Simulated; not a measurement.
# AlPN at 10 levels of theory: results, times and hardware

AlPN has 3 atoms, and is taken here as neutral and with spin multiplicity 4, which need not be its ground state. A run at the RPA@PBE/cc-pVDZ level (50 basis functions) took 4.9 s, on 1 thread of an AMD EPYC. Every run below took under a minute.

Neighbour distances: P–N 1.53 Å, Al–N 1.82 Å. Single points, run with an electronic-structure code. Each run used 1 thread of an AMD EPYC.

| Method | Basis | Energy (hartree) | Correlation energy (hartree) | Wall time | Notes |
| --- | --- | --- | --- | --- | --- |
| PBE | cc-pVDZ (50 functions) | −638.08861 | – | 3.1 s | unrestricted |
| B97M-V | cc-pVDZ (50 functions) | −638.27792 | – | 17 s | unrestricted |
| r²SCAN | cc-pVDZ (50 functions) | −638.36264 | – | 7.5 s | unrestricted |
| HF | cc-pVDZ (50 functions) | −637.03266 | – | 4.9 s | unrestricted |
| B3LYP | cc-pVDZ (50 functions) | −638.46643 | – | 3.0 s | unrestricted |
| PBE0 | cc-pVDZ (50 functions) | −638.12707 | – | 3.1 s | unrestricted |
| ωB97M-V | cc-pVDZ (50 functions) | −638.37207 | – | 11 s | unrestricted |
| B2PLYP | cc-pVDZ (50 functions) | −638.13319 | – | 7.5 s | 11 frozen orbitals; unrestricted |
| MP2 | def2-SVP (50 functions) | −637.09861 | −0.31173 | 11 s | no frozen orbitals; restricted open-shell |
| RPA@PBE | cc-pVDZ (50 functions) | −637.49086 | −0.50190 | 4.9 s | 11 frozen orbitals; unrestricted |

No ratio to PBE/cc-pVDZ is drawn for the higher levels, because of different settings or searches for a lower state. ⟨S²⟩ of the unrestricted determinant reaches 4.05, against 3.75 for a pure spin state.

The RPA@PBE/cc-pVDZ run was launched with `dft run in.yaml --threads 1 --pin off --events-out ev --progress --plain --max-ram 2393MiB`.

Times are wall-clock times, each measured once on a host shared with other jobs, which makes it rough. The times of the program are those of a development build of December 2026. Unless noted, its times include a search for a lower state from other starts. Results belong to these settings; their convergence is not shown here.
